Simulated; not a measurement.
# Timings for CH3OSn: HF and r²SCAN

CH3OSn (SMILES O=[CH][SnH2]) has 6 atoms, and is taken here as neutral and with spin multiplicity 2. A run at the r²SCAN-D4/def2-SVP level (69 basis functions) took 3.3 s, on 1 thread of an Arm Neoverse V1. Every run below took under ten seconds.

Neighbour distances: Sn–C 2.32 Å, C–O 1.18 Å, Sn–H 1.78 to 1.79 Å, C–H 1.10 Å. Single points, run with an electronic-structure code. Settings: unrestricted. Hardware for each run: 1 thread of an Arm Neoverse V1.

| Method | Basis | Energy (hartree) | Wall time | Notes |
| --- | --- | --- | --- | --- |
| r²SCAN-D4 | def2-SVP (69 functions) | −329.27486 | 3.3 s | no search from other starts; core potential |
| HF | STO-3G (40 functions) | −6076.19060 | 2.5 s |  |

No ratio is drawn from the two times, since the runs differ in settings.

The r²SCAN-D4/def2-SVP run was launched with `dft run input.yaml --threads 1 --pin off --max-ram 2610MiB --events-out events.jsonl --progress --plain --runs-dir runs`.

Times are wall-clock times, each measured once on a host shared with other jobs, which makes it rough. The times of the program are those of a development build of December 2026. Unless noted, its times include a search for a lower state from other starts. Results belong to these settings; their convergence is not shown here.
